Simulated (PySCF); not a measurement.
# How long does PBE0 take for C7H10O?

C7H10O (SMILES O=C1CC2CCC1C2) has 18 atoms, and is taken here as neutral and with spin multiplicity 1. An NMR calculation at the PBE0/pcSseg-0 level (92 basis functions) needed 8.7 s in PySCF, on 1 thread of an Intel Xeon Platinum 8488C (Sapphire Rapids). Every run below took under a minute.

Neighbour distances: C–O 1.20 Å, C–C 1.51 to 1.54 Å, C–H 1.09 Å. NMR calculations, run with PySCF 2.14.0 (with in-house routines). Settings: density fitting. Each run used 1 thread of an Intel Xeon Platinum 8488C (Sapphire Rapids).
- LDA (pcSseg-1, 186 functions): 29 s; mean C shielding 114.6 ppm, mean H shielding 29.36 ppm, HOMO–LUMO gap 3.81 eV
- LC-ωPBE (pcSseg-1, 186 functions; also fields on a grid): 49 s; mean C shielding 126.5 ppm, mean H shielding 30.01 ppm, HOMO–LUMO gap 11.72 eV
- PBE0 (pcSseg-0, 92 functions): 8.7 s; mean C shielding 128.8 ppm, mean H shielding 31.38 ppm, HOMO–LUMO gap 6.55 eV

No ratio to LDA/pcSseg-1 is drawn for LC-ωPBE/pcSseg-1 or PBE0/pcSseg-0, since the runs differ in settings.

Times are wall-clock times, each measured once on a host shared with other jobs, which makes it rough. Results belong to these settings; their convergence is not shown here.
